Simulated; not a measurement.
# The cost of calculations on SnSiHClF

SnSiHClF (SMILES F[Si](Cl)=[SnH]) has 5 atoms, and is taken here as neutral and with spin multiplicity 2. A run at the CCSD(T)/def2-SVP level (81 basis functions) took 35 s, on 1 thread of an Intel Xeon at 2.5 GHz (Skylake/Cascade Lake).

Neighbour distances: Sn–Si 2.56 Å, Si–Cl 2.06 Å, Si–F 1.62 Å, Sn–H 1.78 Å. Single points, run with an electronic-structure code. Settings: unrestricted; core potential. Each run used 1 thread of an Intel Xeon at 2.5 GHz (Skylake/Cascade Lake).

| Method | Basis | Energy (hartree) | Correlation energy (hartree) | Wall time | Notes |
| --- | --- | --- | --- | --- | --- |
| MP2 | def2-TZVPP (179 functions) | −1062.79570 | −0.84782 | 38 s | 15 frozen orbitals |
| CCSD(T) | def2-SVP (81 functions) | −1062.08146 | −0.54098 | 35 s | 15 frozen orbitals |

No ratio is drawn from the two times, since the runs differ in settings.

Another geometry was used too. Neighbour distances: Sn–Si 2.49 Å, Si–Cl 2.02 Å, Si–F 1.62 Å, Sn–H 1.78 Å. Single point, computed with an electronic-structure code. Settings: def2-SVP (81 functions); unrestricted; no search from other starts; core potential. r²SCAN-D4 took 7.8 s on 1 thread of an Intel Xeon at 2.5 GHz (Skylake/Cascade Lake). Result: energy −1064.16516 hartree.

The CCSD(T)/def2-SVP run was launched with `dft run input.yaml --threads 1 --pin off --max-ram 2610MiB --events-out events.jsonl --progress --plain --runs-dir runs`.

Each time is the wall time of a single run on a host shared with other jobs, which makes it rough. The times of the program are those of a development build of December 2026. Unless noted, its times include a search for a lower state from other starts. The results hold for the settings shown, and need not be converged.
